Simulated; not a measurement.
# What PBE and CCSD(T) cost for C6H7Na

C6H7Na has 14 atoms, and is taken here with a charge of +1 and with spin multiplicity 2. A run at the CCSD(T)/def2-SVP level (134 basis functions) took 2.9 min, on 4 threads of an Arm Neoverse N1, building on an earlier run.

Neighbour distances: Na–C 2.53 to 2.58 Å, C–C 1.43 to 1.51 Å, C–H 1.10 to 1.11 Å. Single points, run with an electronic-structure code. Settings: unrestricted; no search from other starts. Each run used 4 threads of an Arm Neoverse N1.
- PBE-D4 (def2-TZVP, 260 functions; started from an earlier run): 15 s; energy −394.56000 hartree
- PBE0-D4 (def2-TZVP, 260 functions): 42 s; energy −394.60254 hartree
- CCSD(T) (def2-SVP, 134 functions; 7 frozen orbitals; started from an earlier run): 2.9 min; energy −393.56357 hartree, correlation energy −0.86535 hartree

No ratio to PBE-D4/def2-TZVP is drawn for PBE0-D4/def2-TZVP or CCSD(T)/def2-SVP, since the runs differ in settings. ⟨S²⟩ of the unrestricted determinant reaches 0.97, against 0.75 for a pure spin state.

The CCSD(T)/def2-SVP run was launched with `dft run in.yaml --threads 4 --pin off --events-out ev --progress --plain --max-ram 8704MiB`.

Times are wall-clock times, each measured once on a host shared with other jobs, which makes it rough. The program was a development build of December 2026, and later builds may differ in speed. The results hold for the settings shown, and need not be converged.
